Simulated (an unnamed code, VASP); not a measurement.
# The cost of calculations on EuGa2

The system is a crystal of composition EuGa2. A run at the r²SCAN level (6 atoms, 5×5×5 k mesh) needed 37 min in VASP, with 1 MPI rank on an Intel Xeon.

Starting cell: 6 atoms, space group Imma, edges of 5.895 Å, angles of 133.4°, 99.1° and 98.9°, 22.77 Å³ per atom. Relaxations of cell and atoms, computed with the unnamed code. Further output: populations. Settings: plane waves to 420 eV with PAW; an 8×8×8 k mesh; spin-polarised. Each run used 8 threads of an Arm Neoverse V1.
- PBE (also fields on a grid): relaxed volume 22.33 Å³/atom, no gap, net moment 14.19 μB
- PBEsol: relaxed volume 20.97 Å³/atom, no gap, net moment 14.15 μB

Another cell: 6 atoms, space group Imma, edges of 5.857 Å, angles of 133.4°, 99° and 99°, 22.34 Å³ per atom. Single point with forces, stress and populations, computed with VASP 6.6.1. Settings: plane waves to 520 eV with PAW (Eu, Ga_d); a 5×5×5 k mesh; spin-polarised. r²SCAN took 37 min with 1 MPI rank on an Intel Xeon. Result: no gap, pressure −1.0 GPa, largest force 0.508 eV/Å.

The forces show that the atoms are well away from equilibrium. The time of r²SCAN includes a first step with PBE, which took 9.2 min.

Each step of the r²SCAN run was launched with `mpirun -np 1 vasp_std > vasp.out`.

Times are wall-clock times, each measured once on a shared host, where other jobs can slow it. The unnamed code was a development build of December 2026. Some runs may not have reached the lowest state. The results hold for the settings shown, and need not be converged.
